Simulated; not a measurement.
# CH6AlGaSi at 2 levels of theory: results, times and hardware

CH6AlGaSi has 10 atoms, and is taken here as neutral and with spin multiplicity 1. A run at the r²SCAN-D4/def2-SVP level (112 basis functions) finished in 2.2 s, on 2 threads of an Arm Neoverse V1.

Neighbour distances include: Ga–C 2.32 Å, Al–Si 2.46 Å, Si–C 1.84 Å, Si–H 1.50 Å. Single points, run with an electronic-structure code. Each run used 2 threads of an Arm Neoverse V1.
- r²SCAN-D4 (def2-SVP, 112 functions; no search from other starts): 2.2 s; energy −2497.89597 hartree
- HF (STO-3G, 47 functions): 1.1 s; energy −2466.22777 hartree

No ratio is drawn from the two times, since the runs differ in settings.

The r²SCAN-D4/def2-SVP run was launched with `dft run input.yaml --threads 2 --pin off --max-ram 4350MiB --events-out events.jsonl --progress --plain --runs-dir runs`.

Each time is the wall time of a single run on a host shared with other jobs, which makes it rough. The times of the program are those of a development build of December 2026. Unless noted, its times include a search for a lower state from other starts. Results belong to these settings; their convergence is not shown here.
